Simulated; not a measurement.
# What r²SCAN and CCSD(T) cost for C3H4FN3

C3H4FN3 (SMILES Cc1nnc(F)[nH]1) has 11 atoms, and is taken here as neutral and with spin multiplicity 1. A run at the CCSD(T)/def2-SVP level (118 basis functions) took 19 s, on 2 threads of an Arm Neoverse V2. Every run below took under a minute.

Neighbour distances include: C–F 1.31 Å, N–N 1.38 Å, C–N 1.29 to 1.38 Å, C–C 1.49 Å. Single points, computed with an electronic-structure code. Hardware for each run: 2 threads of an Arm Neoverse V2.

| Method | Basis | Energy (hartree) | Correlation energy (hartree) | Wall time | Notes |
| --- | --- | --- | --- | --- | --- |
| MP2 | def2-TZVPP (273 functions) | −380.16086 | −1.32359 | 6.9 s | 7 frozen orbitals |
| CCSD(T) | def2-SVP (118 functions) | −379.52343 | −1.13195 | 19 s | 7 frozen orbitals |

No cost ratio is given, since the runs differ in settings.

Another geometry was used too. Neighbour distances include: C–F 1.32 Å, N–N 1.35 Å, C–N 1.29 to 1.38 Å, C–C 1.48 Å. Single point, computed with an electronic-structure code. Settings: def2-SVP (118 functions); no search from other starts. r²SCAN-D4 took 2.0 s on 2 threads of an Arm Neoverse V2. Result: energy −380.31804 hartree, HOMO–LUMO gap 5.67 eV.

The CCSD(T)/def2-SVP run was launched with `dft run input.yaml --threads 2 --pin off --max-ram 5220MiB --events-out events.jsonl --progress --plain --runs-dir runs`.

Each time is the wall time of a single run on a host shared with other jobs, which makes it rough. The program was a development build of December 2026, and later builds may differ in speed. Unless noted, its times include a search for a lower state from other starts. The results hold for the settings shown, and need not be converged.
